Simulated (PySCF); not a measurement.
# How long does G₀W₀@PBE0 take for CHBClN?

The system is CHBClN in a periodic box. A run at the G₀W₀@PBE0 level (5 atoms, 1×1×1 k mesh) needed 23 s in PySCF, on 2 threads of an Intel Xeon at 2.7 GHz, building on an earlier run. Every run below took under a minute.

Cell: 5 atoms, edges of 12.000 Å, angles of 90°. Single points, run with PySCF 2.14.0. Settings: Gaussian basis cc-pvdz (all-electron); a 1×1×1 k mesh; no spin polarisation; integrals read from an earlier run. Hardware for each run: 2 threads of an Intel Xeon at 2.7 GHz.

| Method | Gap (eV) | Correlation energy (eV/atom) | Wall time | Notes |
| --- | --- | --- | --- | --- |
| RPA@PBE | – | −4.137 | 33 s | 8 frozen bands; time includes a second solve with a finite-size correction |
| G₀W₀@PBE0 | 10.99 | – | 23 s | 8 frozen bands |

No ratio is drawn from the two times, because of a start from an earlier run. The 10.99 eV of G₀W₀@PBE0 is a quasiparticle gap; its starting point has 6.53 eV.

The G₀W₀@PBE0 run was launched with `OMP_NUM_THREADS=2 python -u run.py > log`.

Each time is the wall time of a single run on a shared host, where other jobs can slow it. Gaps lie between the cell's highest filled and lowest empty level on the k mesh. The results hold for the settings shown, and need not be converged.
